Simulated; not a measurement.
MgSi63C64 at 3 levels of theory: results, times and hardware

The system is a supercell of composition MgSi63C64 with a charge of +2 per cell. A run at the HSE06 level (128 atoms, 1×1×1 shifted k mesh) finished in 99 s, on one NVIDIA H100 GPU and 4 threads of an AMD EPYC 7R13 (Zen 3), building on an earlier run.

Cell: 128 atoms, edges of 12.388 Å, angles of 60°, 10.50 Å³ per atom. Single points with forces, computed with an electronic-structure code. Settings: spin-polarised; total moment held. Each one ran with one NVIDIA H100 GPU and 4 threads of an AMD EPYC 7R13 (Zen 3).

Method  Basis                         k mesh         Gap (eV)  Largest force (eV/Å)  Net moment (μB)  Wall time  Notes
PBE     PAW (an earlier set), 420 eV  2×2×2 shifted  none      0.250                 2.00             33 s       started from an earlier run; also populations, field gradients and analysis of states
r²SCAN  PAW (an earlier set), 500 eV  2×2×2 shifted  none      0.306                 2.00             13 s
HSE06   PAW (an earlier set), 420 eV  1×1×1 shifted  –         0.285                 –                99 s       started from an earlier run; also populations, field gradients and analysis of states

No ratio to PBE is drawn for r²SCAN or HSE06, since the runs differ in settings. At one k point in this cell, the results of HSE06 may be off.

Times are wall-clock times, each measured once on a shared host, where other jobs can slow it. Other jobs may have used the GPU too. The times of the program are those of a development build of December 2026. With spin, its times can include a search for a lower state. The results hold for the settings shown, and need not be converged.
